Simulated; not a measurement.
Si16HO31 at 3 levels of theory: results, times and hardware

The system is a supercell of composition Si16HO31. A run at the HSE06 level (48 atoms, 1×1×1 k mesh) took 49 s, on 8 threads of an Intel Xeon Platinum 8259CL (Cascade Lake), building on an earlier run. Every run below took under a minute.

Cell: 48 atoms, edges of 10.098 Å, angles of 119.6°, 119.6° and 90.7°, 15.27 Å³ per atom. Single points with forces, run with an electronic-structure code. Settings: a 1×1×1 k mesh; spin-polarised; total moment held.

Method  Basis                         Gap (eV)  Largest force (eV/Å)  Net moment (μB)  Wall time  Hardware                                                Notes
PBE     PAW (an earlier set), 420 eV  1.35      0.036                 1.00             2.0 s      8 threads, Intel Xeon Platinum 8488C (Sapphire Rapids)  started from an earlier run
r²SCAN  PAW (an earlier set), 500 eV  2.20      0.518                 1.00             11 s       8 threads, Intel Xeon Platinum 8259CL (Cascade Lake)
HSE06   PAW (an earlier set), 420 eV  2.72      0.601                 1.00             49 s       8 threads, Intel Xeon Platinum 8259CL (Cascade Lake)    started from an earlier run; also populations, field gradients and analysis of states

No ratio to PBE is drawn for r²SCAN or HSE06, since the runs differ in hardware and settings. From PBE to HSE06 the gap goes from 1.35 to 2.72 eV.

The HSE06 run was launched with:
    dft run input.yaml --threads 8 --pin off --max-ram 18841MiB --backend cpu --events-out ev --progress --plain --runs-dir out

Each time is the wall time of a single run on a shared host, where other jobs can slow it. The program was a development build of December 2026, and later builds may differ in speed. With spin, its times can include a search for a lower state. Gaps lie between the cell's highest filled and lowest empty level on the k mesh. The 1×1×1 mesh is coarse, and a denser one would cost more. Results belong to these settings; their convergence is not shown here.
